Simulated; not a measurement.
# How long does CCSD(T) take for B2PNH?

B2PNH has 5 atoms, and is taken here with a charge of +1 and with spin multiplicity 1. A run at the CCSD(T)/def2-TZVPP level (149 basis functions) took 9.6 s, on 1 thread of an Arm Neoverse V2. Every run below took under ten seconds.

Neighbour distances: B–P 1.83 Å, B–N 1.29 to 1.31 Å, B–H 1.18 Å. Single points, computed with an electronic-structure code. Each one ran with 1 thread of an Arm Neoverse V2.

| Method | Basis | Energy (hartree) | Correlation energy (hartree) | HOMO–LUMO gap (eV) | Wall time | Notes |
| --- | --- | --- | --- | --- | --- | --- |
| PBE0 | def2-TZVPD (163 functions) | −445.82665 | – | 1.45 | 4.8 s | also forces |
| CCSD(T) | def2-TZVPP (149 functions) | −445.39766 | −0.51153 | – | 9.6 s | 8 frozen orbitals |

No cost ratio is given, since the runs differ in settings.

Another geometry was used too. Neighbour distances: B–P 1.77 Å, B–N 1.28 to 1.31 Å, B–H 1.14 Å. Single point, computed with an electronic-structure code. Settings: def2-SVP (65 functions); no search from other starts. r²SCAN-D4 took 9.6 s on 1 thread of an Arm Neoverse V2. Result: energy −445.76672 hartree.

The CCSD(T)/def2-TZVPP run was launched with `dft run input.yaml --threads 1 --pin off --max-ram 2610MiB --events-out events.jsonl --progress --plain --runs-dir runs`.

Times are wall-clock times, each measured once on a host shared with other jobs, which makes it rough. The program was a development build of December 2026, and later builds may differ in speed. Unless noted, its times include a search for a lower state from other starts. The results hold for the settings shown, and need not be converged.
